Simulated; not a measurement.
# What r²SCAN and MP2 cost for C2F2Li

C2F2Li (SMILES [F][Li][C][C]F) has 5 atoms, and is taken here as neutral and with spin multiplicity 2. A run at the MP2/def2-TZVPP level (143 basis functions) needed 29 s, on 1 thread of an Intel Xeon at 2.5 GHz (Skylake/Cascade Lake).

Neighbour distances: C–F 1.29 Å, C–C 1.27 Å, Li–F 1.65 Å, Li–C 1.96 Å. Single points, run with an electronic-structure code. Settings: unrestricted. Each one ran with 1 thread of an Intel Xeon at 2.5 GHz (Skylake/Cascade Lake).

| Method | Basis | Energy (hartree) | Correlation energy (hartree) | Dipole (D) | Wall time | Notes |
| --- | --- | --- | --- | --- | --- | --- |
| PBE0 | def2-TZVPD (171 functions) | −283.09959 | – | 3.48 | 24 s | also forces |
| MP2 | def2-TZVPP (143 functions) | −282.85517 | −0.81379 | – | 29 s | 4 frozen orbitals |
| CCSD(T) | def2-SVP (65 functions) | −282.34098 | −0.64986 | – | 38 s | 4 frozen orbitals |

No ratio to PBE0/def2-TZVPD is drawn for MP2/def2-TZVPP or CCSD(T)/def2-SVP, since the runs differ in settings.

Another geometry was used too. Neighbour distances: C–F 1.29 Å, C–C 1.21 Å, Li–F 1.61 Å, Li–C 2.02 Å. Single point, run with an electronic-structure code. Settings: def2-SVP (65 functions); unrestricted; no search from other starts. r²SCAN-D4 took 11 s on 1 thread of an Intel Xeon at 2.5 GHz (Skylake/Cascade Lake). Result: energy −282.92537 hartree.

A busy host probably lengthened the run of r²SCAN-D4.

The MP2/def2-TZVPP run was launched with `dft run input.yaml --threads 1 --pin off --max-ram 2610MiB --events-out events.jsonl --progress --plain --runs-dir runs`.

Each time is the wall time of a single run on a shared host, where other jobs can slow it. The program was a development build of December 2026, and later builds may differ in speed. Unless noted, its times include a search for a lower state from other starts. Results belong to these settings; their convergence is not shown here.
